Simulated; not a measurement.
# SnSiH2F2: results and run times by method

SnSiH2F2 has 6 atoms, and is taken here as neutral and with spin multiplicity 1. A run at the r²SCAN-D4/def2-SVP level (82 basis functions) took 1.1 s, on 2 threads of an Intel Xeon Platinum 8375C (Ice Lake). Every run below took under ten seconds.

Neighbour distances: Sn–Si 2.69 Å, Sn–F 2.07 Å, Si–F 1.61 Å, Si–H 1.48 Å. No bond of normal length joins SnSiHF2 and H, which come within 2.16 Å. Single points, run with an electronic-structure code. Each run used 2 threads of an Intel Xeon Platinum 8375C (Ice Lake).

| Method | Basis | Energy (hartree) | HOMO–LUMO gap (eV) | Wall time | Notes |
| --- | --- | --- | --- | --- | --- |
| r²SCAN-D4 | def2-SVP (82 functions) | −704.41880 | 3.49 | 1.1 s | no search from other starts; core potential |
| HF | STO-3G (48 functions) | −6446.00385 | – | 0.39 s |  |

No ratio is drawn from the two times, since the runs differ in settings.

The r²SCAN-D4/def2-SVP run was launched with `dft run input.yaml --threads 2 --pin off --max-ram 4350MiB --events-out events.jsonl --progress --plain --runs-dir runs`.

Times are wall-clock times, each measured once on a host shared with other jobs, which makes it rough. The times of the program are those of a development build of December 2026. Unless noted, its times include a search for a lower state from other starts. Results belong to these settings; their convergence is not shown here.
